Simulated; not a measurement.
# C12H15OS at 2 levels of theory: results, times and hardware

C12H15OS has 29 atoms, and is taken here as neutral and with spin multiplicity 2. A run at the PBE0-D4/def2-SVP level (275 basis functions) took 28 s, on 4 threads of an Arm Neoverse V1. Every run below took under a minute.

Neighbour distances: C–S 1.83 to 1.86 Å, C–O 1.23 Å, C–C 1.40 to 1.54 Å, C–H 1.10 to 1.11 Å. Single points, computed with an electronic-structure code. Settings: def2-SVP (275 functions); unrestricted; no search from other starts. Each one ran with 4 threads of an Arm Neoverse V1.
- PBE-D4 (started from an earlier run): 25 s; energy −938.28328 hartree
- PBE0-D4: 28 s; energy −938.36660 hartree

No ratio is drawn from the two times, since the runs differ in settings.

The PBE0-D4 run was launched with `dft run in.yaml --threads 4 --pin off --events-out ev --progress --plain --max-ram 6963MiB`.

Times are wall-clock times, each measured once on a host shared with other jobs, which makes it rough. The program was a development build of December 2026, and later builds may differ in speed. The results hold for the settings shown, and need not be converged.
